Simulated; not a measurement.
# Timings for C2H8CdN2: PBE0, CCSD(T) and more

C2H8CdN2 (SMILES C[N](C)[Cd][NH2]) has 13 atoms, and is taken here as neutral and with spin multiplicity 3, which need not be its ground state. A run at the CCSD(T)/def2-SVP level (127 basis functions) needed 3.5 min, on 2 threads of an Arm Neoverse V2.

Neighbour distances: Cd–N 2.19 to 2.49 Å, C–N 1.43 Å, N–H 1.03 Å, C–H 1.10 to 1.11 Å. Single points, run with an electronic-structure code. Settings: unrestricted; core potential. Hardware for each run: 2 threads of an Arm Neoverse V2.
- MP2 (def2-TZVPP, 292 functions; 4 frozen orbitals): 19 s; energy −357.61756 hartree, correlation energy −1.46094 hartree
- CCSD(T) (def2-SVP, 127 functions; 4 frozen orbitals): 3.5 min; energy −356.94337 hartree, correlation energy −1.04410 hartree

No cost ratio is given, since the runs differ in settings.

Another geometry was used too. Neighbour distances: Cd–N 1.99 to 2.00 Å, C–N 1.43 Å, N–H 1.02 Å, C–H 1.10 to 1.11 Å. Single point, run with an electronic-structure code. Settings: def2-TZVPD (260 functions); unrestricted; core potential. PBE0 took 26 s on 2 threads of an Arm Neoverse V2. Result: energy −357.98284 hartree.

The CCSD(T)/def2-SVP run was launched with `dft run input.yaml --threads 2 --pin off --max-ram 6090MiB --events-out events.jsonl --progress --plain --runs-dir runs`.

Times are wall-clock times, each measured once on a host shared with other jobs, which makes it rough. The times of the program are those of a development build of December 2026. Unless noted, its times include a search for a lower state from other starts. Results belong to these settings; their convergence is not shown here.
